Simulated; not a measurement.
# Zn16GeS15: results and run times by method

The system is a supercell of composition Zn16GeS15 with a charge of −1 per cell. A run at the HSE06 level (32 atoms, 1×1×1 shifted k mesh) needed 2.9 min, on 8 threads of an Arm Neoverse V2, building on an earlier run. Every run below took under five minutes.

Cell: 32 atoms, edges of 9.429 Å, angles of 109.5°, 20.16 Å³ per atom. Single points with forces, computed with an electronic-structure code. Settings: a 1×1×1 shifted k mesh; spin-polarised; total moment held. Hardware for each run: 8 threads of an Arm Neoverse V2.

| Method | Basis | Gap (eV) | Largest force (eV/Å) | Net moment (μB) | Wall time | Notes |
| --- | --- | --- | --- | --- | --- | --- |
| PBE | PAW (an earlier set), 550 eV | 0.45 | 0.031 | 1.00 | 16 s |  |
| r²SCAN | PAW (an earlier set), 500 eV | 0.70 | 0.063 | 1.00 | 26 s |  |
| HSE06 | PAW (an earlier set), 420 eV | – | 0.077 | – | 2.9 min | started from an earlier run; also populations, field gradients and analysis of states |

No ratio to PBE is drawn for r²SCAN or HSE06, since the runs differ in settings. At one k point in this cell, the results of HSE06 may be off.

The HSE06 run was launched with `dft run input.yaml --threads 8 --pin off --max-ram 19783MiB --backend cpu --events-out ev --progress --plain --runs-dir out`.

Times are wall-clock times, each measured once on a host shared with other jobs, which makes it rough. The program was a development build of December 2026, and later builds may differ in speed. With spin, its times can include a search for a lower state. Gaps lie between the cell's highest filled and lowest empty level on the k mesh. The 1×1×1 mesh is coarse, and a denser one would cost more. The results hold for the settings shown, and need not be converged.
